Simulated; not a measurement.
# Timings for C4H7FS: r²SCAN, CCSD(T) and more

C4H7FS (SMILES FC1CC(S)C1) has 13 atoms, and is taken here as neutral and with spin multiplicity 1. A run at the CCSD(T)/def2-SVP level (123 basis functions) took 47 s, on 2 threads of an AMD EPYC (Zen 3). Every run below took under a minute.

Neighbour distances include: C–S 1.83 Å, C–F 1.37 Å, C–C 1.53 to 1.55 Å, S–H 1.35 Å. Single points, computed with an electronic-structure code. Hardware for each run: 2 threads of an AMD EPYC (Zen 3).

| Method | Basis | Energy (hartree) | Correlation energy (hartree) | Wall time | Notes |
| --- | --- | --- | --- | --- | --- |
| MP2 | def2-TZVPP (295 functions) | −653.69399 | −1.09936 | 30 s | 10 frozen orbitals |
| CCSD(T) | def2-SVP (123 functions) | −653.11750 | −0.95651 | 47 s | 10 frozen orbitals |

No cost ratio is given, since the runs differ in settings.

Another geometry was used too. Neighbour distances include: C–S 1.83 Å, C–F 1.37 Å, C–C 1.53 to 1.54 Å, S–H 1.33 Å. Single point, run with an electronic-structure code. Settings: def2-SVP (123 functions); no search from other starts. r²SCAN-D4 took 2.1 s on 2 threads of an Arm Neoverse V2. Result: energy −654.15768 hartree.

The CCSD(T)/def2-SVP run was launched with `dft run input.yaml --threads 2 --pin off --max-ram 5220MiB --events-out events.jsonl --progress --plain --runs-dir runs`.

Each time is the wall time of a single run on a shared host, where other jobs can slow it. The program was a development build of December 2026, and later builds may differ in speed. Unless noted, its times include a search for a lower state from other starts. The results hold for the settings shown, and need not be converged.
